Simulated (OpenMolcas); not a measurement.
Timings for SiHOF: PBE, CCSD and more

SiHOF (SMILES O[Si]F) has 4 atoms, and is taken here as neutral and with spin multiplicity 3, which need not be its ground state. A run at the CCSD/STO-3G level (20 basis functions) took 2.3 s in OpenMolcas, on 1 thread of an Intel Xeon 6975P-C (Granite Rapids).

Neighbour distances: Si–F 1.65 Å, Si–O 1.61 Å, O–H 0.96 Å. Single points, computed with OpenMolcas 26.06. Settings: STO-3G (20 functions). Each one ran with 1 thread of an Intel Xeon 6975P-C (Granite Rapids).

Method  Energy (hartree)  Dipole (D)  Wall time  Notes
PBE     −458.80148        0.39        4.8 s      unrestricted
SVWN5   −456.75101        0.47        3.6 s      unrestricted
r²SCAN  −459.06991        0.41        6.3 s      unrestricted
HF      −457.94035        1.60        1.2 s      unrestricted
B3LYP   −459.12697        0.44        4.8 s      unrestricted
M06-2X  −459.15240        0.83        6.0 s      unrestricted
PBE0    −458.87430        0.48        4.2 s      unrestricted
CCSD    −458.02305        –           2.3 s      7 frozen orbitals; restricted open-shell

On like hardware and at like settings, r²SCAN took about 1.3 times as long as PBE, and PBE0 about 0.88 times. A ratio under one can come from fewer iterations or a quieter host. No ratio to PBE is drawn for CCSD, since the runs differ in settings.

The CCSD run was launched with:
    pymolcas job.input > job.log

Each time is the wall time of a single run on a shared host, where other jobs can slow it. Results belong to these settings; their convergence is not shown here.
